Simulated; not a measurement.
# The cost of calculations on C5H10O3

C5H10O3 (SMILES COC1(OC)COC1) has 18 atoms, and is taken here as neutral and with spin multiplicity 1. A run at the CCSD(T)/def2-SVP level (162 basis functions) needed 5.7 min, on 2 threads of an AMD EPYC (Zen 3). Every run below took under ten minutes.

Neighbour distances: C–O 1.40 to 1.44 Å, C–C 1.55 Å, C–H 1.10 to 1.11 Å. Single points, computed with an electronic-structure code. Hardware for each run: 2 threads of an AMD EPYC (Zen 3).

| Method | Basis | Energy (hartree) | Correlation energy (hartree) | Wall time | Notes |
| --- | --- | --- | --- | --- | --- |
| MP2 | def2-TZVPP (388 functions) | −421.39874 | −1.55104 | 91 s | 8 frozen orbitals |
| CCSD(T) | def2-SVP (162 functions) | −420.70769 | −1.34847 | 5.7 min | 8 frozen orbitals |

No ratio is drawn from the two times, since the runs differ in settings.

Another geometry was used too. Neighbour distances: C–O 1.39 to 1.43 Å, C–C 1.54 to 1.55 Å, C–H 1.09 Å. Single point, computed with an electronic-structure code. Settings: def2-SVP (162 functions); no search from other starts. r²SCAN-D4 took 12 s on 2 threads of an AMD EPYC (Zen 3). Result: energy −421.59880 hartree, HOMO–LUMO gap 7.23 eV.

The CCSD(T)/def2-SVP run was launched with `dft run input.yaml --threads 2 --pin off --max-ram 5220MiB --events-out events.jsonl --progress --plain --runs-dir runs`.

Times are wall-clock times, each measured once on a shared host, where other jobs can slow it. The times of the program are those of a development build of December 2026. Unless noted, its times include a search for a lower state from other starts. Results belong to these settings; their convergence is not shown here.
